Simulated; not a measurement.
# What PBE and PBE0 cost for C2H7S2

C2H7S2 has 11 atoms, and is taken here as neutral and with spin multiplicity 2. A run at the PBE0-D4/def2-SVPD level (150 basis functions) took 1.9 s, on 4 threads of an AMD EPYC 9R45 (Zen 5). Every run below took under a minute.

Neighbour distances: C–S 1.79 to 1.80 Å, S–H 1.34 Å, C–H 1.09 Å. No bond of normal length joins CH3S and CH4S, which come within 2.89 Å. Single points, run with an electronic-structure code. Settings: unrestricted. Each one ran with 4 threads of an AMD EPYC 9R45 (Zen 5).

| Method | Basis | Energy (hartree) | Wall time | Notes |
| --- | --- | --- | --- | --- |
| LDA | def2-TZVPPD | −873.29348 | 1.7 s |  |
| PBE-D4 | def2-TZVPPD | −876.36903 | 2.7 s |  |
| r²SCAN-D4 | def2-TZVPPD | −876.71546 | 5.3 s |  |
| B3LYP-D4 | def2-TZVPPD | −876.87805 | 5.6 s |  |
| PBE0-D4 | def2-SVPD (150 functions) | −876.09441 | 1.9 s |  |
| ωB97M-V | def2-TZVPPD | −876.71447 | 18 s |  |
| B2PLYP | def2-TZVPPD | −876.48355 | 6.4 s | 12 frozen orbitals |

No ratio to PBE-D4/def2-TZVPPD is drawn for the higher levels, because of different settings or searches for a lower state.

The PBE0-D4/def2-SVPD run was launched with `dft run input.yaml --threads 4 --pin off --max-ram 10240MiB --backend cpu --events-out ev --progress --plain --runs-dir out`.

Each time is the wall time of a single run on a shared host, where other jobs can slow it. The program was a development build of December 2026, and later builds may differ in speed. Unless noted, its times include a search for a lower state from other starts. The results hold for the settings shown, and need not be converged.
